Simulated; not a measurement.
# HgH: results and run times by method

The system is a crystal of composition HgH. A relaxation of cell and atoms at the r²SCAN level (2 atoms, 12×12×12 k mesh) needed 32 s, on 2 threads of an Intel Xeon Platinum 8488C (Sapphire Rapids). Every run below took under a minute.

Starting cell: 2 atoms, space group R-3m, edges of 3.055 Å, angles of 75.9°, 13.15 Å³ per atom. Relaxation of cell and atoms, computed with an electronic-structure code. Settings: plane waves to 500 eV with PAW; a 12×12×12 k mesh; no spin polarisation. r²SCAN took 32 s on 2 threads of an Intel Xeon Platinum 8488C (Sapphire Rapids). Result: relaxed volume 14.22 Å³/atom, no gap.

Starting cell: 2 atoms, space group R-3m, edges of 5.031 Å, angles of 34.7°, 18.40 Å³ per atom. Relaxation of cell and atoms, computed with an electronic-structure code. Settings: plane waves to 420 eV with PAW; a 5×5×5 k mesh; no spin polarisation. PBE took 13 s on 1 thread of an Arm Neoverse N1. Result: relaxed volume 14.90 Å³/atom, no gap.

The r²SCAN run was launched with `dft run input.yaml --threads 2 --pin off --max-ram 5120MiB --backend cpu --events-out ev --progress --plain --runs-dir out`.

Each time is the wall time of a single run on a shared host, where other jobs can slow it. The program was a development build of December 2026, and later builds may differ in speed. The 5×5×5 mesh is coarse, and a denser one would cost more. Results belong to these settings; their convergence is not shown here.
